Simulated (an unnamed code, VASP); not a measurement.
# The cost of calculations on Ga2HCl3

The system is a periodic cell of composition Ga2HCl3. A run at the r²SCAN level (24 atoms, 5×4×2 k mesh) needed 2.3 min in the unnamed code, on 1 thread of an Intel Xeon 6975P-C (Granite Rapids).

Starting cell: 24 atoms, space group P2_1/c, edges of 6.026, 7.345 and 15.522 Å, angles of 90°, 105.1° and 90°, 27.64 Å³ per atom. Relaxation of cell and atoms, computed with VASP 6.6.1. Settings: plane waves to 500 eV with PAW (Cl, Ga_d, H); a 4×4×2 k mesh; no spin polarisation; PBE. Result: relaxed volume 27.63 Å³/atom, gap 3.70 eV.

Another cell: 24 atoms, space group P2_1/c, edges of 5.730, 6.787 and 14.848 Å, angles of 90°, 104.6° and 90°, 23.29 Å³ per atom. Single point with forces, stress, populations, fields on a grid and field gradients, run with the unnamed code. Settings: plane waves to 500 eV with PAW; a 5×4×2 k mesh; no spin polarisation. r²SCAN took 2.3 min on 1 thread of an Intel Xeon 6975P-C (Granite Rapids). Result: gap 4.00 eV, pressure −0.2 GPa, largest force 0.225 eV/Å.

The r²SCAN run was launched with `dft run input.yaml --threads 1 --pin off --max-ram 3072MiB --backend cpu --events-out ev --progress --plain --runs-dir out`.

Times are wall-clock times, each measured once on a shared host, where other jobs can slow it. The unnamed code was a development build of December 2026, and later builds may differ in speed. Gaps are read on the k mesh, which can miss the band edges. Results belong to these settings; their convergence is not shown here.
